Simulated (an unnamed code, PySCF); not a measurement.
# The cost of calculations on C7H7N

C7H7N (SMILES C=CC=CC=CC#N) has 15 atoms, and is taken here as neutral and with spin multiplicity 1. A run at the CCSD(T)/def2-SVP level (147 basis functions) needed 86 s in the unnamed code, on 2 threads of an Arm Neoverse V1.

Neighbour distances: C–N 1.15 Å, C–C 1.33 to 1.44 Å, C–H 1.08 Å. NMR calculations, run with PySCF 2.14.0 (with in-house routines). Settings: density fitting. Each one ran with 1 thread of an Arm Neoverse V2.

| Method | Basis | Mean C shielding (ppm) | Mean H shielding (ppm) | HOMO–LUMO gap (eV) | Notes |
| --- | --- | --- | --- | --- | --- |
| revPBE | pcseg-1 (147 functions) | 65.5 | 25.57 | 2.79 | also field gradients and a triplet excitation |
| PBE0 | aug-cc-pVDZ (247 functions) | 72.0 | 25.15 | 4.41 | also field gradients and a triplet excitation |
| X3LYP | ANO-RCC-VDZP (147 functions) | 61.1 | 25.35 | 4.24 |  |

No ratio to revPBE/pcseg-1 is drawn for PBE0/aug-cc-pVDZ or X3LYP/ANO-RCC-VDZP, since the runs differ in settings.

Another geometry was used too. Neighbour distances: C–N 1.18 Å, C–C 1.36 to 1.45 Å, C–H 1.10 Å. Single points, run with the unnamed code. Each one ran with 2 threads of an Arm Neoverse V1.

| Method | Basis | Energy (hartree) | Correlation energy (hartree) | Wall time | Notes |
| --- | --- | --- | --- | --- | --- |
| MP2 | def2-TZVPP (346 functions) | −324.94580 | −1.29460 | 24 s | 8 frozen orbitals |
| CCSD(T) | def2-SVP (147 functions) | −324.46699 | −1.17598 | 86 s | 8 frozen orbitals |

No cost ratio is given, since the runs differ in settings.

Neighbour distances: C–N 1.15 Å, C–C 1.33 to 1.44 Å, C–H 1.08 Å. Single point, computed with the unnamed code. Settings: def2-SVP (147 functions); no search from other starts. r²SCAN-D4 took 3.9 s on 2 threads of an Arm Neoverse V1. Result: energy −325.20004 hartree, HOMO–LUMO gap 2.98 eV.

The CCSD(T)/def2-SVP run was launched with `dft run input.yaml --threads 2 --pin off --max-ram 5220MiB --events-out events.jsonl --progress --plain --runs-dir runs`.

Each time is the wall time of a single run on a shared host, where other jobs can slow it. The unnamed code was a development build of December 2026, and later builds may differ in speed. Unless noted, its times include a search for a lower state from other starts. The results hold for the settings shown, and need not be converged.
